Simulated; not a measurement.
# C6H5BS: results and run times by method

C6H5BS (SMILES C#CB1C=CC=C1S) has 13 atoms, and is taken here as neutral and with spin multiplicity 1. A run at the CCSD(T)/def2-SVP level (141 basis functions) needed 1.7 min, on 2 threads of an AMD EPYC (Zen 3).

Neighbour distances include: C–S 1.73 Å, C–C 1.22 to 1.49 Å, B–C 1.51 to 1.61 Å, S–H 1.35 Å. Single points, run with an electronic-structure code. Each one ran with 2 threads of an AMD EPYC (Zen 3).

| Method | Basis | Energy (hartree) | Correlation energy (hartree) | Wall time | Notes |
| --- | --- | --- | --- | --- | --- |
| MP2 | def2-TZVPP (329 functions) | −653.52339 | −1.18362 | 55 s | 12 frozen orbitals |
| CCSD(T) | def2-SVP (141 functions) | −652.98991 | −1.06932 | 1.7 min | 12 frozen orbitals |

No ratio is drawn from the two times, since the runs differ in settings.

Another geometry was used too. Neighbour distances include: C–S 1.75 Å, C–C 1.21 to 1.47 Å, B–C 1.49 to 1.60 Å, S–H 1.33 Å. Single point, run with an electronic-structure code. Settings: def2-SVP (141 functions); no search from other starts. r²SCAN-D4 took 7.8 s on 2 threads of an AMD EPYC (Zen 3). Result: energy −654.08683 hartree, HOMO–LUMO gap 1.15 eV.

The CCSD(T)/def2-SVP run was launched with `dft run input.yaml --threads 2 --pin off --max-ram 5220MiB --events-out events.jsonl --progress --plain --runs-dir runs`.

Each time is the wall time of a single run on a shared host, where other jobs can slow it. The times of the program are those of a development build of December 2026. Unless noted, its times include a search for a lower state from other starts. The results hold for the settings shown, and need not be converged.
